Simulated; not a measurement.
NaInHOCl: results and run times by method

NaInHOCl has 5 atoms, and is taken here as neutral and with spin multiplicity 1. A run at the CCSD(T)/def2-TZVP level (156 basis functions) needed 95 s, on 1 thread of an Arm Neoverse V2. Every run below took under five minutes.

Neighbour distances include: In–Cl 2.70 Å, Na–In 3.03 Å, In–O 2.00 Å, Na–Cl 2.29 Å. Single points, computed with an electronic-structure code. Each one ran with 1 thread of an Arm Neoverse V2.

Method     Basis                    Energy (hartree)  Wall time  Notes
r²SCAN-D4  def2-SVP (78 functions)  −888.28270        2.5 s      no search from other starts; core potential
HF         STO-3G (51 functions)    −6371.83275       0.54 s

No ratio is drawn from the two times, since the runs differ in settings.

Another geometry was used too. Neighbour distances include: In–Cl 2.76 Å, Na–In 3.02 Å, In–O 2.02 Å, Na–Cl 2.47 Å. Single point, computed with an electronic-structure code. Settings: def2-TZVP (156 functions); core potential. CCSD(T) (11 frozen orbitals) took 95 s on 1 thread of an Arm Neoverse V2. Result: energy −887.10813 hartree, correlation energy −0.92683 hartree.

The CCSD(T)/def2-TZVP run was launched with:
    dft run input.yaml --threads 1 --pin off --max-ram 2610MiB --events-out events.jsonl --progress --plain --runs-dir runs

Times are wall-clock times, each measured once on a host shared with other jobs, which makes it rough. The program was a development build of December 2026, and later builds may differ in speed. Unless noted, its times include a search for a lower state from other starts. The results hold for the settings shown, and need not be converged.
